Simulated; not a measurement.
The cost of calculations on Pd3H3

Pd3H3 has 6 atoms, and is taken here with a charge of +1 and with spin multiplicity 1. A run at the CCSD(T)/def2-TZVP level (138 basis functions) finished in 98 s, on 4 threads of an Arm Neoverse V2, building on an earlier run. Every run below took under five minutes.

Neighbour distances: Pd–Pd 2.73 Å, Pd–H 1.66 Å. Single points, computed with an electronic-structure code. Settings: no search from other starts. Each run used 4 threads of an Arm Neoverse V2.

Method     Basis                      Energy (hartree)  Correlation energy (hartree)  HOMO–LUMO gap (eV)  Wall time  Notes
BLYP-D4    def2-TZVP (138 functions)  −385.23692        –                             1.68                2.1 s      core potential; started from an earlier run
PBE-D4     def2-TZVP (138 functions)  −385.37686        –                             1.74                2.0 s      core potential; started from an earlier run; also forces
B97M-V     def2-TZVP (138 functions)  −385.25497        –                             1.98                7.0 s      core potential; started from an earlier run
r²SCAN-D4  def2-TZVP (138 functions)  −385.43943        –                             1.99                3.7 s      core potential; started from an earlier run
HF         STO-3G (84 functions)      −14669.33620      –                             5.22                6.0 s
B3LYP-D4   def2-TZVP (138 functions)  −385.43527        –                             3.29                2.6 s      core potential; started from an earlier run
HSE06-D4   def2-TZVP (138 functions)  −385.25453        –                             2.99                2.4 s      core potential; started from an earlier run
PBE0-D4    def2-TZVP (138 functions)  −385.25668        –                             3.74                2.2 s      core potential; started from an earlier run
RPA@PBE    def2-TZVP (138 functions)  −384.55474        −2.08956                      –                   4.2 s      no frozen orbitals; core potential; started from an earlier run
CCSD(T)    def2-TZVP (138 functions)  −384.09259        −1.54512                      –                   98 s       no frozen orbitals; core potential; started from an earlier run

No ratio to PBE-D4/def2-TZVP is drawn for the higher levels, since the runs differ in settings.

The CCSD(T)/def2-TZVP run was launched with:
    dft run in.yaml --threads 4 --pin off --events-out ev --progress --plain --max-ram 3916MiB

Times are wall-clock times, each measured once on a shared host, where other jobs can slow it. The program was a development build of December 2026, and later builds may differ in speed. Results belong to these settings; their convergence is not shown here.
